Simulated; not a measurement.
# How long does PBE0 take for ZnGa11O18?

The system is a supercell of composition ZnGa11O18 with a charge of −1 per cell. A run at the PBE0 level (30 atoms, 1×1×1 shifted k mesh) needed 29 s, on one NVIDIA H100 GPU and 2 threads of an AMD EPYC 7R13 (Zen 3), building on an earlier run. Every run below took under a minute.

Cell: 30 atoms, edges of 9.250, 5.877 and 6.416 Å, angles of 103.3°, 103.9° and 90°, 10.96 Å³ per atom. Single points with forces, computed with an electronic-structure code. Settings: plane waves to 420 eV with PAW (an earlier set); a 1×1×1 shifted k mesh; no spin polarisation. Hardware for each run: one NVIDIA H100 GPU and 2 threads of an AMD EPYC 7R13 (Zen 3).

| Method | Gap (eV) | Largest force (eV/Å) | Wall time | Notes |
| --- | --- | --- | --- | --- |
| PBE | 3.50 | 1.663 | 20 s |  |
| PBE0 | 6.20 | 1.989 | 29 s | started from an earlier run |

No ratio is drawn from the two times, since the runs differ in settings. From PBE to PBE0 the gap goes from 3.50 to 6.20 eV. At one k point in this cell, the results of PBE0 may be off. The forces show that the atoms are well away from equilibrium.

Times are wall-clock times, each measured once on a shared host, where other jobs can slow it. Other jobs may have used the GPU too. The times of the program are those of a development build of December 2026. Gaps lie between the cell's highest filled and lowest empty level on the k mesh. The 1×1×1 mesh is coarse, and a denser one would cost more. Results belong to these settings; their convergence is not shown here.
